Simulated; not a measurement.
# What PBE and r²SCAN cost for Sn4F3

The system is a crystal of composition Sn4F3. A run at the r²SCAN level (14 atoms, 8×8×2 k mesh) finished in 62 s, on 1 thread of an Intel Xeon 6975P-C (Granite Rapids). Every run below took under five minutes.

Cell: 14 atoms, space group P4/nmm, edges of 4.114, 4.114 and 17.255 Å, angles of 90°, 20.86 Å³ per atom. Single points with forces and stress, computed with an electronic-structure code. Settings: no spin polarisation. Hardware for each run: 1 thread of an Intel Xeon 6975P-C (Granite Rapids).
- PBE (plane waves to 420 eV with PAW; 6×6×2 mesh): 20 s; no gap, pressure 0.0 GPa, largest force 0.052 eV/Å
- r²SCAN (plane waves to 500 eV with PAW; 8×8×2 mesh): 62 s; no gap, pressure −2.2 GPa, largest force 0.085 eV/Å

No ratio is drawn from the two times, since the runs differ in settings.

The r²SCAN run was launched with `dft run input.yaml --threads 1 --pin off --max-ram 2560MiB --backend cpu --events-out ev --progress --plain --runs-dir out`.

Times are wall-clock times, each measured once on a shared host, where other jobs can slow it. The times of the program are those of a development build of December 2026. The results hold for the settings shown, and need not be converged.
